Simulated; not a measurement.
# Timings for AlSbPO: r²SCAN, CCSD(T) and more

AlSbPO (SMILES [Al][O][P]=[Sb]) has 4 atoms, and is taken here as neutral and with spin multiplicity 2. A run at the CCSD(T)/def2-SVP level (76 basis functions) took 17 s, on 1 thread of an Intel Xeon 6975P-C (Granite Rapids). Every run below took under a minute.

Neighbour distances: Sb–P 2.39 Å, P–O 1.66 Å, Al–O 1.75 Å. Single points, computed with an electronic-structure code. Settings: unrestricted; core potential. Hardware for each run: 1 thread of an Intel Xeon 6975P-C (Granite Rapids).

| Method | Basis | Energy (hartree) | Correlation energy (hartree) | Dipole (D) | Wall time | Notes |
| --- | --- | --- | --- | --- | --- | --- |
| PBE0 | def2-TZVPD (182 functions) | −899.03382 | – | 1.52 | 17 s | also forces |
| MP2 | def2-TZVPP (165 functions) | −897.61425 | −0.71568 | – | 39 s | 15 frozen orbitals |
| CCSD(T) | def2-SVP (76 functions) | −897.04769 | −0.45915 | – | 17 s | 15 frozen orbitals |

No ratio to PBE0/def2-TZVPD is drawn for MP2/def2-TZVPP or CCSD(T)/def2-SVP, since the runs differ in settings. ⟨S²⟩ of the unrestricted determinant reaches 1.49, against 0.75 for a pure spin state.

Another geometry was used too. Neighbour distances: Sb–P 2.36 Å, P–O 1.69 Å, Al–O 1.65 Å. Single point, run with an electronic-structure code. Settings: def2-SVP (76 functions); unrestricted; no search from other starts; core potential. r²SCAN-D4 took 3.0 s on 1 thread of an Intel Xeon 6975P-C (Granite Rapids). Result: energy −899.04509 hartree.

The CCSD(T)/def2-SVP run was launched with `dft run input.yaml --threads 1 --pin off --max-ram 2610MiB --events-out events.jsonl --progress --plain --runs-dir runs`.

Times are wall-clock times, each measured once on a shared host, where other jobs can slow it. The program was a development build of December 2026, and later builds may differ in speed. Unless noted, its times include a search for a lower state from other starts. Results belong to these settings; their convergence is not shown here.
